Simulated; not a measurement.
# Timings for C4H7AlO2: r²SCAN, CCSD(T) and more

C4H7AlO2 (SMILES [CH3][AlH-]1[O]C=CC=[O+]1) has 14 atoms, and is taken here as neutral and with spin multiplicity 1. A run at the CCSD(T)/def2-SVP level (137 basis functions) took 24 s, on 4 threads of an Arm Neoverse V1. Every run below took under a minute.

Neighbour distances include: Al–O 1.88 Å, Al–C 1.95 Å, C–O 1.27 Å, C–C 1.40 Å. Single points, run with an electronic-structure code. Each run used 4 threads of an Arm Neoverse V1.
- PBE0 (def2-SVPD, 206 functions; also forces): 5.7 s; energy −548.84548 hartree, HOMO–LUMO gap 4.67 eV, dipole 4.00 D
- MP2 (def2-TZVPP, 326 functions; 11 frozen orbitals): 8.1 s; energy −548.59358 hartree, correlation energy −1.18677 hartree
- CCSD(T) (def2-SVP, 137 functions; 11 frozen orbitals): 24 s; energy −548.00973 hartree, correlation energy −1.04079 hartree

No ratio to PBE0/def2-SVPD is drawn for MP2/def2-TZVPP or CCSD(T)/def2-SVP, since the runs differ in settings.

Another geometry was used too. Neighbour distances include: Al–O 1.84 Å, Al–C 1.99 Å, C–O 1.26 Å, C–C 1.39 Å. Single point, computed with an electronic-structure code. Settings: def2-SVP (137 functions); no search from other starts. r²SCAN-D4 took 2.0 s on 2 threads of an Intel Xeon 6975P-C (Granite Rapids). Result: energy −549.09531 hartree, HOMO–LUMO gap 3.17 eV.

The CCSD(T)/def2-SVP run was launched with `dft run input.yaml --threads 4 --pin off --max-ram 7830MiB --events-out events.jsonl --progress --plain --runs-dir runs`.

Times are wall-clock times, each measured once on a shared host, where other jobs can slow it. The program was a development build of December 2026, and later builds may differ in speed. Unless noted, its times include a search for a lower state from other starts. Results belong to these settings; their convergence is not shown here.
